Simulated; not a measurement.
# What r²SCAN and CCSD(T) cost for C2H4ClN

C2H4ClN (SMILES NC=CCl) has 8 atoms, and is taken here as neutral and with spin multiplicity 1. A run at the CCSD(T)/def2-TZVP level (154 basis functions) needed 31 s, on 2 threads of an Arm Neoverse V1.

Neighbour distances include: C–Cl 1.75 Å, C–N 1.38 Å, C–C 1.34 Å, N–H 1.01 to 1.02 Å. Single points, run with an electronic-structure code. Each one ran with 2 threads of an Arm Neoverse V1.

| Method | Basis | Energy (hartree) | Correlation energy (hartree) | HOMO–LUMO gap (eV) | Dipole (D) | Wall time | Notes |
| --- | --- | --- | --- | --- | --- | --- | --- |
| PBE0 | def2-TZVPD (193 functions) | −593.30926 | – | 6.28 | 2.46 | 5.1 s | also forces |
| CCSD(T) | def2-TZVP (154 functions) | −592.83309 | −0.78172 | – | – | 31 s | 8 frozen orbitals |

No cost ratio is given, since the runs differ in settings.

Another geometry was used too. Neighbour distances include: C–Cl 1.73 Å, C–N 1.38 Å, C–C 1.33 Å, N–H 1.01 Å. Single point, computed with an electronic-structure code. Settings: def2-SVP (80 functions); no search from other starts. r²SCAN-D4 took 1.4 s on 2 threads of an Arm Neoverse V1. Result: energy −593.19129 hartree, HOMO–LUMO gap 5.01 eV.

The CCSD(T)/def2-TZVP run was launched with `dft run input.yaml --threads 2 --pin off --max-ram 5220MiB --events-out events.jsonl --progress --plain --runs-dir runs`.

Each time is the wall time of a single run on a shared host, where other jobs can slow it. The times of the program are those of a development build of December 2026. Unless noted, its times include a search for a lower state from other starts. The results hold for the settings shown, and need not be converged.
